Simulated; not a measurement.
# How long does r²SCAN take for BSi2H3O2?

BSi2H3O2 (SMILES B[O+]=[Si]=[SiH][O-]) has 8 atoms, and is taken here as neutral and with spin multiplicity 1. A run at the r²SCAN-D4/def2-SVP level (93 basis functions) finished in 1.4 s, on 1 thread of an Intel Xeon 6975P-C (Granite Rapids). Every run below took under ten seconds.

Neighbour distances include: Si–Si 2.28 Å, Si–O 1.52 to 1.62 Å, B–O 1.31 Å, Si–H 1.48 Å. Single points, run with an electronic-structure code. Each one ran with 1 thread of an Intel Xeon 6975P-C (Granite Rapids).

| Method | Basis | Energy (hartree) | HOMO–LUMO gap (eV) | Wall time | Notes |
| --- | --- | --- | --- | --- | --- |
| r²SCAN-D4 | def2-SVP (93 functions) | −755.61175 | 1.71 | 1.4 s | no search from other starts |
| HF | STO-3G (36 functions) | −744.95491 | – | 0.20 s |  |

No cost ratio is given, since the runs differ in settings.

The r²SCAN-D4/def2-SVP run was launched with `dft run input.yaml --threads 1 --pin off --max-ram 2610MiB --events-out events.jsonl --progress --plain --runs-dir runs`.

Each time is the wall time of a single run on a host shared with other jobs, which makes it rough. The times of the program are those of a development build of December 2026. Unless noted, its times include a search for a lower state from other starts. Results belong to these settings; their convergence is not shown here.
